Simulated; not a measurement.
# How long does CCSD(T) take for AlSiNH3Cl?

AlSiNH3Cl has 7 atoms, and is taken here as neutral and with spin multiplicity 1. A run at the CCSD(T)/def2-TZVP level (160 basis functions) needed 8.4 s, on 2 threads of an Intel Xeon 6975P-C (Granite Rapids). Every run below took under ten seconds.

Neighbour distances include: Si–Cl 2.30 Å, Al–Cl 2.41 Å, Si–N 1.68 Å, Al–N 1.89 Å. Single points, computed with an electronic-structure code. Hardware for each run: 2 threads of an Intel Xeon 6975P-C (Granite Rapids).

| Method | Basis | Energy (hartree) | Correlation energy (hartree) | HOMO–LUMO gap (eV) | Dipole (D) | Wall time | Notes |
| --- | --- | --- | --- | --- | --- | --- | --- |
| PBE0 | def2-TZVPD (196 functions) | −1048.36366 | – | 5.59 | 2.66 | 3.6 s | also forces |
| CCSD(T) | def2-TZVP (160 functions) | −1047.32812 | −0.64086 | – | – | 8.4 s | 16 frozen orbitals |

No ratio is drawn from the two times, since the runs differ in settings.

The CCSD(T)/def2-TZVP run was launched with `dft run input.yaml --threads 2 --pin off --max-ram 4350MiB --events-out events.jsonl --progress --plain --runs-dir runs`.

Times are wall-clock times, each measured once on a shared host, where other jobs can slow it. The times of the program are those of a development build of December 2026. Unless noted, its times include a search for a lower state from other starts. The results hold for the settings shown, and need not be converged.
